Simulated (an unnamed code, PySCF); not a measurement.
# The cost of calculations on C2H7ClSi

C2H7ClSi has 11 atoms, and is taken here as neutral and with spin multiplicity 1. A run at the CCSD(T)/def2-TZVPP level (244 basis functions) took 3.5 min in the unnamed code, on 4 threads of an Arm Neoverse V2, building on an earlier run.

Neighbour distances: Si–Cl 2.09 Å, Si–C 1.87 Å, Si–H 1.49 Å, C–H 1.10 Å. Single points, computed with the unnamed code. Settings: no search from other starts; started from an earlier run. Each run used 4 threads of an Arm Neoverse V2.

| Method | Basis | Energy (hartree) | Correlation energy (hartree) | HOMO–LUMO gap (eV) | Wall time | Notes |
| --- | --- | --- | --- | --- | --- | --- |
| BLYP-D4 | def2-TZVP (178 functions) | −830.20173 | – | 7.13 | 1.1 s |  |
| revPBE-D4 | def2-TZVP (178 functions) | −830.09958 | – | 7.19 | 1.1 s |  |
| r²SCAN-D4 | def2-TZVP (178 functions) | −830.14212 | – | 7.89 | 2.4 s |  |
| HF | def2-TZVP (178 functions) | −828.37644 | – | 15.27 | 0.75 s |  |
| LC-ωPBE | def2-TZVP (178 functions) | −829.98758 | – | 14.33 | 1.4 s |  |
| PBE0-D4 | def2-TZVP (178 functions) | −829.88020 | – | 9.40 | 1.6 s |  |
| ωB97M-V | def2-TZVP (178 functions) | −830.14840 | – | 13.21 | 4.8 s |  |
| MP2 | def2-TZVP (178 functions) | −829.02518 | −0.64873 | – | 1.1 s | 12 frozen orbitals |
| RPA@PBE | def2-TZVP (178 functions) | −829.45022 | −1.11856 | – | 2.2 s | 12 frozen orbitals |
| CCSD(T) | def2-TZVPP (244 functions) | −829.13638 | −0.75745 | – | 3.5 min | 12 frozen orbitals |

No ratio to BLYP-D4/def2-TZVP is drawn for the higher levels, because of different settings or a start from an earlier run.

Another geometry was used too. Neighbour distances: Si–Cl 2.07 Å, Si–C 1.86 Å, Si–H 1.49 Å, C–H 1.09 Å. NMR calculations, run with PySCF 2.14.0 (with in-house routines). Settings: pcSseg-2 (256 functions); density fitting. Each run used 1 thread of an Arm Neoverse V2.

| Method | Mean C shielding (ppm) | Mean H shielding (ppm) | HOMO–LUMO gap (eV) |
| --- | --- | --- | --- |
| KT3 | 180.3 | 30.52 | 6.97 |
| B97-2 | 182.9 | 30.54 | 8.83 |

Neighbour distances: Si–Cl 2.07 Å, Si–C 1.86 Å, Si–H 1.49 Å, C–H 1.09 Å. The geometry need not be a minimum. Single points, computed with the unnamed code. Settings: def2-TZVPP (244 functions). Each run used 8 threads of an Intel Xeon at 2.5 GHz.

| Method | Energy (hartree) | Wall time | Notes |
| --- | --- | --- | --- |
| PBE-D4 | −829.79757 | 2.6 s |  |
| B2PLYP | −829.91946 | 7.5 s | 12 frozen orbitals |

With matching settings and hardware, B2PLYP took about 2.9 times as long as PBE-D4.

The CCSD(T)/def2-TZVPP run was launched with `dft run in.yaml --threads 4 --pin off --events-out ev --progress --plain --max-ram 3916MiB`.

Times are wall-clock times, each measured once on a host shared with other jobs, which makes it rough. The times of the unnamed code are those of a development build of December 2026. Unless noted, its times include a search for a lower state from other starts. The results hold for the settings shown, and need not be converged.
